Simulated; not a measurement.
# How long does r²SCAN take for C7H6BP?

C7H6BP (SMILES Bc1cpcc(C#C)c1) has 15 atoms, and is taken here as neutral and with spin multiplicity 1. A run at the r²SCAN-D4/def2-SVP level (160 basis functions) finished in 5.1 s, on 2 threads of an Arm Neoverse V2.

Neighbour distances include: C–P 1.73 Å, C–C 1.20 to 1.42 Å, B–C 1.55 Å, C–H 1.05 to 1.08 Å. Single points, computed with an electronic-structure code. Hardware for each run: 2 threads of an Arm Neoverse V2.

| Method | Basis | Energy (hartree) | HOMO–LUMO gap (eV) | Wall time | Notes |
| --- | --- | --- | --- | --- | --- |
| r²SCAN-D4 | def2-SVP (160 functions) | −635.92538 | 3.31 | 5.1 s | no search from other starts |
| HF | STO-3G (55 functions) | −626.48462 | – | 0.42 s |  |

No ratio is drawn from the two times, since the runs differ in settings.

The r²SCAN-D4/def2-SVP run was launched with `dft run input.yaml --threads 2 --pin off --max-ram 5220MiB --events-out events.jsonl --progress --plain --runs-dir runs`.

Times are wall-clock times, each measured once on a shared host, where other jobs can slow it. The program was a development build of December 2026, and later builds may differ in speed. Unless noted, its times include a search for a lower state from other starts. Results belong to these settings; their convergence is not shown here.
